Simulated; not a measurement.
# C3H9BOS: results and run times by method

C3H9BOS (SMILES CCOBSC) has 15 atoms, and is taken here as neutral and with spin multiplicity 1. A run at the CCSD(T)/def2-SVP level (133 basis functions) finished in 17 s, on 4 threads of an Arm Neoverse V1.

Neighbour distances include: C–S 1.83 Å, B–S 1.80 Å, C–O 1.42 Å, B–O 1.35 Å. Single points, computed with an electronic-structure code. Hardware for each run: 4 threads of an Arm Neoverse V1.

| Method | Basis | Energy (hartree) | Correlation energy (hartree) | Wall time | Notes |
| --- | --- | --- | --- | --- | --- |
| MP2 | def2-TZVPP (323 functions) | −617.12825 | −1.03787 | 6.3 s | 10 frozen orbitals |
| CCSD(T) | def2-SVP (133 functions) | −616.63163 | −0.92668 | 17 s | 10 frozen orbitals |

No cost ratio is given, since the runs differ in settings.

Another geometry was used too. Neighbour distances include: C–S 1.83 Å, B–S 1.79 Å, C–O 1.41 Å, B–O 1.33 Å. Single point, computed with an electronic-structure code. Settings: def2-SVP (133 functions); no search from other starts. r²SCAN-D4 took 1.6 s on 4 threads of an Arm Neoverse V1. Result: energy −617.62304 hartree.

The CCSD(T)/def2-SVP run was launched with `dft run input.yaml --threads 4 --pin off --max-ram 7830MiB --events-out events.jsonl --progress --plain --runs-dir runs`.

Each time is the wall time of a single run on a shared host, where other jobs can slow it. The program was a development build of December 2026, and later builds may differ in speed. Unless noted, its times include a search for a lower state from other starts. Results belong to these settings; their convergence is not shown here.
